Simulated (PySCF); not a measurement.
CH2F3O: results and run times by method

CH2F3O has 7 atoms, and is taken here as neutral and with spin multiplicity 2. A run at the CCSD(T)/def2-SVP level (80 basis functions) took 74 s in PySCF, on 2 threads of an Intel Xeon 6975P-C (Granite Rapids). Every run below took under five minutes.

Neighbour distances: C–F 1.32 to 1.33 Å, O–H 0.97 Å, C–H 1.21 Å. No bond of normal length joins CHF3 and HO, which come within 1.30 Å. The geometry comes from a search for a transition state. Single points, computed with PySCF 2.14.0. Settings: unrestricted; density fitting. Each run used 2 threads of an Intel Xeon 6975P-C (Granite Rapids).

Method     Basis                       Energy (hartree)  Correlation energy (hartree)  Dipole (D)  Wall time  Notes
PBE-D4     def2-TZVPP (183 functions)  −413.76235        –                             1.31        12 s
SVWN5      def2-TZVPP (183 functions)  −411.38903        –                             1.38        7.5 s
r²SCAN-D4  def2-TZVPP (183 functions)  −413.98436        –                             1.31        23 s
B3LYP-D4   def2-TZVPP (183 functions)  −414.16421        –                             1.34        14 s
PBE0-D4    def2-TZVPP (183 functions)  −413.75204        –                             1.36        1.8 min
ωB97M-V    def2-TZVPP (183 functions)  −414.04306        –                             1.39        74 s
B2PLYP     def2-TZVPP (183 functions)  −413.91365        –                             –           1.7 min    5 frozen orbitals
MP2        def2-TZVPP (183 functions)  −413.43652        −1.12784                      –           20 s       5 frozen orbitals
CCSD(T)    def2-SVP (80 functions)     −412.68826        −0.89901                      –           74 s       5 frozen orbitals

On like hardware and at like settings, ωB97M-V/def2-TZVPP took about 6.3 times as long as PBE-D4/def2-TZVPP, B2PLYP/def2-TZVPP about 8.8 times and MP2/def2-TZVPP about 1.7 times. No ratio to PBE-D4/def2-TZVPP is drawn for CCSD(T)/def2-SVP, since the runs differ in settings.

The CCSD(T)/def2-SVP run was launched with:
    python input.py

Each time is the wall time of a single run on a shared host, where other jobs can slow it. Results belong to these settings; their convergence is not shown here.
